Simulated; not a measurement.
# CH2F3InSi: results and run times by method

CH2F3InSi has 8 atoms, and is taken here as neutral and with spin multiplicity 1. A run at the r²SCAN-D4/def2-SVP level (110 basis functions) finished in 2.3 s, on 2 threads of an Intel Xeon Platinum 8259CL (Cascade Lake). Every run below took under ten seconds.

Neighbour distances include: In–F 2.46 to 2.47 Å, Si–F 1.78 Å, Si–C 1.96 Å, C–F 1.43 Å. Single points, computed with an electronic-structure code. Each one ran with 2 threads of an Intel Xeon Platinum 8259CL (Cascade Lake).
- r²SCAN-D4 (def2-SVP, 110 functions; no search from other starts; core potential): 2.3 s; energy −818.11628 hartree, HOMO–LUMO gap 2.69 eV
- HF (STO-3G, 58 functions): 1.1 s; energy −6301.19681 hartree

No cost ratio is given, since the runs differ in settings.

The r²SCAN-D4/def2-SVP run was launched with `dft run input.yaml --threads 2 --pin off --max-ram 4350MiB --events-out events.jsonl --progress --plain --runs-dir runs`.

Times are wall-clock times, each measured once on a shared host, where other jobs can slow it. The times of the program are those of a development build of December 2026. Unless noted, its times include a search for a lower state from other starts. Results belong to these settings; their convergence is not shown here.
